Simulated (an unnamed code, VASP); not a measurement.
# K3NaH4: results and run times by method

The system is a crystal of composition K3NaH4. A relaxation of cell and atoms at the r²SCAN+rVV10 level (8 atoms, 4×4×4 k mesh) needed 39 s in the unnamed code, on 4 threads of an Arm Neoverse N1.

Starting cell: 8 atoms, space group P-43m, edges of 6.681 Å, angles of 90°, 37.28 Å³ per atom. Relaxation of cell and atoms, run with the unnamed code. Further output: fields on a grid. Settings: plane waves to 500 eV with PAW; a 4×4×4 k mesh; no spin polarisation. r²SCAN+rVV10 took 39 s on 4 threads of an Arm Neoverse N1. Result: relaxed volume 37.48 Å³/atom, gap 3.71 eV.

The cell is the same as at the start above. Single point with forces, stress and fields on a grid, run with VASP 6.6.1. Settings: plane waves to 500 eV with PAW (H, K_sv, Na_pv); a 4×4×4 k mesh; no spin polarisation; PBEsol with 1 MPI rank on an AMD EPYC (Zen 5). Result: gap 3.42 eV, pressure 0.0 GPa, largest force 0.008 eV/Å.

The r²SCAN+rVV10 run was launched with `dft run input.yaml --threads 4 --pin off --max-ram 4608MiB --backend cpu --events-out ev --progress --plain --runs-dir out`.

Times are wall-clock times, each measured once on a host shared with other jobs, which makes it rough. The unnamed code was a development build of December 2026, and later builds may differ in speed. Gaps are read on the k mesh, which can miss the band edges. Results belong to these settings; their convergence is not shown here.
